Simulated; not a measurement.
# C3H5ClF2O2S: results and run times by method

C3H5ClF2O2S (SMILES CC(F)C(F)S(=O)(=O)Cl) has 14 atoms, and is taken here as neutral and with spin multiplicity 1. A run at the r²SCAN-D4/def2-SVP level (159 basis functions) took 2.7 s, on 4 threads of an Arm Neoverse V1.

Neighbour distances include: S–Cl 2.02 Å, S–O 1.42 Å, C–S 1.85 Å, C–F 1.35 to 1.37 Å. Single points, run with an electronic-structure code. Each run used 4 threads of an Arm Neoverse V1.
- r²SCAN-D4 (def2-SVP, 159 functions; no search from other starts): 2.7 s; energy −1324.87126 hartree
- HF (STO-3G, 58 functions): 0.32 s; energy −1306.24710 hartree

No cost ratio is given, since the runs differ in settings.

The r²SCAN-D4/def2-SVP run was launched with `dft run input.yaml --threads 4 --pin off --max-ram 7830MiB --events-out events.jsonl --progress --plain --runs-dir runs`.

Each time is the wall time of a single run on a shared host, where other jobs can slow it. The program was a development build of December 2026, and later builds may differ in speed. Unless noted, its times include a search for a lower state from other starts. Results belong to these settings; their convergence is not shown here.
